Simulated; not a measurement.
# C2H3Te at 6 levels of theory: results, times and hardware

C2H3Te (SMILES [CH-]=C[TeH]) has 6 atoms, and is taken here with a charge of −1 and with spin multiplicity 1. A run at the CCSD(T)/def2-TZVPPD level (184 basis functions) needed 79 s, on 2 threads of an Arm Neoverse V2.

Neighbour distances: C–Te 2.21 Å, C–C 1.31 Å, Te–H 1.68 Å, C–H 1.09 to 1.11 Å. Single points, computed with an electronic-structure code. Settings: def2-TZVPPD (184 functions); core potential. Each one ran with 2 threads of an Arm Neoverse V2.

| Method | Energy (hartree) | Correlation energy (hartree) | HOMO–LUMO gap (eV) | Wall time | Notes |
| --- | --- | --- | --- | --- | --- |
| PBE-D4 | −345.89345 | – | – | 1.9 s |  |
| r²SCAN-D4 | −346.05364 | – | – | 4.3 s |  |
| B3LYP-D4 | −346.10328 | – | – | 3.1 s |  |
| PBE0-D4 | −345.91122 | – | 3.29 | 2.6 s |  |
| ωB97M-V | −345.92743 | – | – | 11 s |  |
| CCSD(T) | −345.24383 | −0.83449 | – | 79 s | 6 frozen orbitals |

At the same numerical settings on the same kind of machine, r²SCAN-D4 took about 2.2 times as long as PBE-D4, ωB97M-V about 5.8 times and CCSD(T) about 41 times.

The CCSD(T) run was launched with `dft run in.yaml --threads 2 --pin off --events-out ev --progress --plain --max-ram 4352MiB`.

Each time is the wall time of a single run on a host shared with other jobs, which makes it rough. The times of the program are those of a development build of December 2026. Unless noted, its times include a search for a lower state from other starts. The results hold for the settings shown, and need not be converged.
